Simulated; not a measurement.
# What PBE and MP2 cost for C6H16GaN

C6H16GaN has 24 atoms, and is taken here as neutral and with spin multiplicity 1. A run at the MP2/def2-TZVP level (361 basis functions) took 12 s, on 4 threads of an Arm Neoverse V2, building on an earlier run. Every run below took under a minute.

Neighbour distances include: Ga–N 1.86 Å, Ga–C 1.99 to 2.00 Å, C–N 1.45 Å, C–C 1.54 Å. Single points, computed with an electronic-structure code. Settings: def2-TZVP (361 functions); no search from other starts; started from an earlier run. Each one ran with 4 threads of an Arm Neoverse V2.

| Method | Energy (hartree) | Correlation energy (hartree) | HOMO–LUMO gap (eV) | Dipole (D) | Wall time | Notes |
| --- | --- | --- | --- | --- | --- | --- |
| PBE-D4 | −2217.30321 | – | 3.71 | – | 5.5 s |  |
| r²SCAN-D4 | −2217.79649 | – | 4.15 | – | 11 s |  |
| HF | −2214.31603 | – | 11.42 | – | 7.5 s |  |
| HSE06-D4 | −2217.36790 | – | 4.89 | 0.32 | 17 s | also forces |
| PBE0-D4 | −2217.38780 | – | 5.65 | – | 11 s |  |
| MP2 | −2215.78784 | −1.47179 | – | – | 12 s | 16 frozen orbitals |

No ratio to PBE-D4 is drawn for the higher levels, because of different settings or a start from an earlier run.

The MP2 run was launched with `dft run in.yaml --threads 4 --pin off --events-out ev --progress --plain --max-ram 6963MiB`.

Times are wall-clock times, each measured once on a shared host, where other jobs can slow it. The program was a development build of December 2026, and later builds may differ in speed. The results hold for the settings shown, and need not be converged.
